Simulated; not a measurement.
# C2H4BrN at 11 levels of theory: results, times and hardware

C2H4BrN (SMILES Br.CC#N) has 8 atoms, and is taken here as neutral and with spin multiplicity 1. A run at the CCSD(T)/def2-TZVPPD level (236 basis functions) finished in 49 s, on 4 threads of an AMD EPYC 9R45 (Zen 5).

Neighbour distances: C–N 1.15 Å, C–C 1.45 Å, Br–H 1.44 Å, C–H 1.09 Å. No bond of normal length joins HBr and C2H3N, which come within 1.96 Å. Single points, run with an electronic-structure code. Each run used 4 threads of an AMD EPYC 9R45 (Zen 5).

| Method | Basis | Energy (hartree) | Correlation energy (hartree) | HOMO–LUMO gap (eV) | Wall time | Notes |
| --- | --- | --- | --- | --- | --- | --- |
| BLYP-D4 | def2-TZVPPD (236 functions) | −2707.56162 | – | – | 0.90 s |  |
| PBE-D4 | def2-TZVPPD (236 functions) | −2707.01806 | – | – | 0.80 s |  |
| B97M-V | def2-TZVPPD (236 functions) | −2707.10176 | – | – | 2.8 s |  |
| r²SCAN-D4 | def2-TZVPPD (236 functions) | −2707.47587 | – | – | 1.4 s |  |
| HF | STO-3G (37 functions) | −2675.50294 | – | – | 0.10 s |  |
| B3LYP-D4 | def2-TZVPPD (236 functions) | −2707.61502 | – | – | 1.1 s |  |
| PBE0-D4 | def2-TZVPPD (236 functions) | −2707.11369 | – | 7.54 | 1.2 s |  |
| ωB97M-V | def2-TZVPPD (236 functions) | −2707.37043 | – | – | 3.0 s |  |
| B2PLYP | def2-TZVPPD (236 functions) | −2707.08148 | – | – | 2.2 s | 12 frozen orbitals |
| MP2 | def2-QZVPPD (419 functions) | −2706.19800 | −1.15879 | – | 9.5 s | 12 frozen orbitals |
| CCSD(T) | def2-TZVPPD (236 functions) | −2705.85168 | −0.86681 | – | 49 s | 12 frozen orbitals |

At the same numerical settings on the same kind of machine, ωB97M-V/def2-TZVPPD took about 1.1 times as long as B97M-V/def2-TZVPPD, B2PLYP/def2-TZVPPD about 0.80 times and CCSD(T)/def2-TZVPPD about 18 times. A ratio under one can come from fewer iterations or a quieter host. No ratio to B97M-V/def2-TZVPPD is drawn for MP2/def2-QZVPPD, since the runs differ in settings.

The CCSD(T)/def2-TZVPPD run was launched with `dft run in.yaml --threads 4 --pin off --events-out ev --progress --plain --max-ram 9574MiB`.

Times are wall-clock times, each measured once on a host shared with other jobs, which makes it rough. The times of the program are those of a development build of December 2026. Unless noted, its times include a search for a lower state from other starts. Results belong to these settings; their convergence is not shown here.
